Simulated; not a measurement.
# What PBE and B3LYP cost for C7H8Ag

C7H8Ag has 16 atoms, and is taken here with a charge of +1 and with spin multiplicity 1. A geometry optimisation at the B3LYP-D3(BJ)/def2-TZVP level (305 basis functions) needed 2.3 min, on 4 threads of an AMD EPYC 7R13 (Zen 3).

Neighbour distances at the start: Ag–C 2.36 Å, C–C 1.39 to 1.50 Å, C–H 1.09 to 1.10 Å. Geometry optimisations, run with an electronic-structure code. Settings: def2-TZVP (305 functions); core potential. Hardware for each run: 4 threads of an AMD EPYC 7R13 (Zen 3).

| Method | Energy (hartree) | Wall time |
| --- | --- | --- |
| PBE | −418.06065 | 2.9 min |
| B3LYP-D3(BJ) | −418.50516 | 2.3 min |
| ωB97X-V | −418.31359 | 15 min |

No ratio to PBE is drawn for B3LYP-D3(BJ) or ωB97X-V, because of possibly different numbers of steps.

The B3LYP-D3(BJ) run was launched with `dft run input.yaml --threads 4 --pin off --max-ram 14336MiB --backend cpu --events-out ev --progress --plain --runs-dir out`.

Times are wall-clock times, each measured once on a shared host, where other jobs can slow it. The times of the program are those of a development build of December 2026. Unless noted, its times include a search for a lower state from other starts. Results belong to these settings; their convergence is not shown here.
